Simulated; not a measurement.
# The cost of calculations on Al2H2Br2Cl2

Al2H2Br2Cl2 has 8 atoms, and is taken here as neutral and with spin multiplicity 1. A run at the r²SCAN-D4/def2-SVP level (146 basis functions) took 4.8 s, on 2 threads of an Arm Neoverse V2. Every run below took under ten seconds.

Neighbour distances include: Al–Br 2.29 Å, Al–Cl 2.02 to 2.31 Å, Al–Al 2.51 Å, Br–H 1.40 Å. No bond of normal length joins Al2HBrCl2 and HBr, which come within 3.14 Å. Single points, run with an electronic-structure code. Each one ran with 2 threads of an Arm Neoverse V2.

| Method | Basis | Energy (hartree) | HOMO–LUMO gap (eV) | Wall time | Notes |
| --- | --- | --- | --- | --- | --- |
| r²SCAN-D4 | def2-SVP (146 functions) | −6553.77823 | 3.31 | 4.8 s | no search from other starts |
| HF | STO-3G (74 functions) | −6477.90555 | – | 0.79 s |  |

No ratio is drawn from the two times, since the runs differ in settings.

The r²SCAN-D4/def2-SVP run was launched with `dft run input.yaml --threads 2 --pin off --max-ram 6090MiB --events-out events.jsonl --progress --plain --runs-dir runs`.

Each time is the wall time of a single run on a host shared with other jobs, which makes it rough. The times of the program are those of a development build of December 2026. Unless noted, its times include a search for a lower state from other starts. Results belong to these settings; their convergence is not shown here.
